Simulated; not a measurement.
# How long does r²SCAN take for AmS?

The system is a crystal of composition AmS. A run at the r²SCAN level (2 atoms, 10×10×10 k mesh) took 16 s, on 2 threads of an Arm Neoverse V1. Every run below took under a minute.

Cell: 2 atoms, space group Pm-3m, edges of 3.526 Å, angles of 90°, 21.93 Å³ per atom. Single points with forces and stress, run with an electronic-structure code. Settings: a 10×10×10 k mesh. Each run used 2 threads of an Arm Neoverse V1.

| Method | Basis | Gap (eV) | Pressure (GPa) | Net moment (μB) | Wall time | Notes |
| --- | --- | --- | --- | --- | --- | --- |
| PBE | PAW, 420 eV | none | −13.5 | – | 1.5 s | no spin polarisation |
| r²SCAN | PAW, 500 eV | none | 0.8 | 7.00 | 16 s | spin-polarised; also populations and fields on a grid |

No ratio is drawn from the two times, since the runs differ in settings.

The r²SCAN run was launched with `dft run input.yaml --threads 2 --pin off --max-ram 3072MiB --backend cpu --events-out ev --progress --plain --runs-dir out`.

Each time is the wall time of a single run on a shared host, where other jobs can slow it. The times of the program are those of a development build of December 2026. With spin, its times can include a search for a lower state. Some runs may not have reached the lowest state. The results hold for the settings shown, and need not be converged.
